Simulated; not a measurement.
# Ir5Rh at 2 levels of theory: results, times and hardware

The system is a crystal of composition Ir5Rh. A relaxation of cell and atoms at the r²SCAN level (6 atoms, 8×12×12 k mesh) took 9.2 min, on 1 thread of an Intel Xeon at 2.5 GHz (Skylake/Cascade Lake).

Starting cell: 6 atoms, space group P-62m, edges of 4.410, 4.720 and 4.720 Å, angles of 120°, 90° and 90°, 14.18 Å³ per atom. Relaxation of cell and atoms, computed with an electronic-structure code. Settings: plane waves to 500 eV with PAW; an 8×12×12 k mesh; no spin polarisation. r²SCAN took 9.2 min on 1 thread of an Intel Xeon at 2.5 GHz (Skylake/Cascade Lake). Result: relaxed volume 14.17 Å³/atom, no gap.

Starting cell: 6 atoms, space group P-62m, edges of 4.395, 4.701 and 4.701 Å, angles of 120°, 90° and 90°, 14.02 Å³ per atom. Relaxation of cell and atoms, run with an electronic-structure code. Settings: plane waves to 420 eV with PAW; an 8×12×12 k mesh; no spin polarisation. PBEsol took 2.2 min on 1 thread of an Intel Xeon Platinum 8375C (Ice Lake). Result: relaxed volume 14.01 Å³/atom, no gap.

The r²SCAN run was launched with `dft run input.yaml --threads 1 --pin off --max-ram 2560MiB --backend cpu --events-out ev --progress --plain --runs-dir out`.

Each time is the wall time of a single run on a shared host, where other jobs can slow it. The program was a development build of December 2026, and later builds may differ in speed. The results hold for the settings shown, and need not be converged.
